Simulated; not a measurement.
# How long does RPA@PBE take for C11H22O?

C11H22O (SMILES C=CCCCCCCCCCO) has 34 atoms, and is taken here as neutral and with spin multiplicity 1. A run at the RPA@PBE/def2-SVP level (278 basis functions) took 18 s, on 4 threads of an Arm Neoverse V1, building on an earlier run. Every run below took under a minute.

Neighbour distances: C–O 1.41 Å, C–C 1.34 to 1.54 Å, O–H 0.97 Å, C–H 1.09 to 1.11 Å. Single points, run with an electronic-structure code. Settings: no search from other starts. Each one ran with 4 threads of an Arm Neoverse V1.

| Method | Basis | Energy (hartree) | Correlation energy (hartree) | HOMO–LUMO gap (eV) | Dipole (D) | Wall time | Notes |
| --- | --- | --- | --- | --- | --- | --- | --- |
| PBE-D4 | def2-SVP (278 functions) | −506.58044 | – | 5.30 | – | 5.5 s | started from an earlier run |
| r²SCAN-D4 | def2-TZVP (504 functions) | −507.49783 | – | 5.92 | 1.44 | 24 s | started from an earlier run; also forces |
| HF | STO-3G (82 functions) | −498.11490 | – | 16.93 | – | 0.75 s |  |
| PBE0-D4 | def2-SVP (278 functions) | −506.66817 | – | 7.82 | – | 12 s | started from an earlier run |
| B2GP-PLYP | 6-31G (152 functions) | −506.47010 | – | – | – | 2.8 s | 12 frozen orbitals; density fitting |
| MP2 | def2-SVP (278 functions) | −505.57679 | −1.74470 | – | – | 12 s | 12 frozen orbitals; started from an earlier run |
| RPA@PBE | def2-SVP (278 functions) | −506.62220 | −2.87418 | – | – | 18 s | 12 frozen orbitals; started from an earlier run |

No ratio to PBE-D4/def2-SVP is drawn for the higher levels, because of different settings or a start from an earlier run.

The RPA@PBE/def2-SVP run was launched with `dft run in.yaml --threads 4 --pin off --events-out ev --progress --plain --max-ram 6963MiB`.

Times are wall-clock times, each measured once on a host shared with other jobs, which makes it rough. The times of the program are those of a development build of December 2026. Results belong to these settings; their convergence is not shown here.
